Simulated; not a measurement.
# The cost of calculations on Si47C48H

The system is a supercell of composition Si47C48H with a charge of +1 per cell. A run at the HSE06 level (96 atoms, 1×1×1 shifted k mesh) took 24 s, on one NVIDIA H100 GPU and 4 threads of an AMD EPYC 7R13 (Zen 3), building on an earlier run. Every run below took under a minute.

Cell: 96 atoms, edges of 10.718, 10.718 and 10.129 Å, angles of 90°, 90° and 120°, 10.50 Å³ per atom. Single points with forces, run with an electronic-structure code. Settings: a 1×1×1 shifted k mesh; no spin polarisation. Each run used one NVIDIA H100 GPU and 4 threads of an AMD EPYC 7R13 (Zen 3).

| Method | Basis | Gap (eV) | Largest force (eV/Å) | Wall time | Notes |
| --- | --- | --- | --- | --- | --- |
| PBE | PAW (an earlier set), 420 eV | 0.55 | 0.015 | 5.5 s | started from an earlier run |
| r²SCAN | PAW (an earlier set), 500 eV | 0.62 | 0.251 | 6.8 s |  |
| HSE06 | PAW (an earlier set), 420 eV | – | 0.322 | 24 s | started from an earlier run; also populations and analysis of states |

No ratio to PBE is drawn for r²SCAN or HSE06, since the runs differ in settings. At one k point in this cell, the results of HSE06 may be off.

Times are wall-clock times, each measured once on a host shared with other jobs, which makes it rough. Other jobs may have used the GPU too. The program was a development build of December 2026, and later builds may differ in speed. Gaps lie between the cell's highest filled and lowest empty level on the k mesh. Results belong to these settings; their convergence is not shown here.
